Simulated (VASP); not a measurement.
What PBE and r²SCAN cost for MnHO4I

The system is a crystal of composition MnHO4I. A run at the r²SCAN level (14 atoms, 5×5×4 k mesh) finished in 40 min in VASP, with 1 MPI rank on an AMD EPYC (Zen 5).

Cell: 14 atoms, space group Cc, edges of 4.725, 6.150 and 6.397 Å, angles of 90°, 90° and 67.4°, 12.26 Å³ per atom. Single point with forces and stress, run with VASP 6.6.1. Settings: plane waves to 660 eV with PAW (H, I, Mn_pv, O); a 5×5×4 k mesh; no spin polarisation. r²SCAN took 40 min with 1 MPI rank on an AMD EPYC (Zen 5). Result: no gap, pressure 13.0 GPa, largest force 9.531 eV/Å.

The forces show that the atoms are well away from equilibrium. The time of r²SCAN includes a first step with PBE, which took 8.9 min.

Another cell: 14 atoms, space group Cc, edges of 4.685, 6.097 and 6.342 Å, angles of 90°, 90° and 67.4°, 11.94 Å³ per atom. Single point with forces and stress, run with VASP 6.6.1. Settings: plane waves to 600 eV with PAW (H, I, Mn_pv, O); a 5×5×4 k mesh; no spin polarisation. PBE took 8.1 min with 1 MPI rank on an AMD EPYC (Zen 5). Result: no gap, pressure 21.3 GPa, largest force 10.128 eV/Å.

The forces show that the atoms are well away from equilibrium.

Each step of the r²SCAN run was launched with:
    mpirun -np 1 vasp_std > vasp.out

Times are wall-clock times, each measured once on a shared host, where other jobs can slow it. Results belong to these settings; their convergence is not shown here.
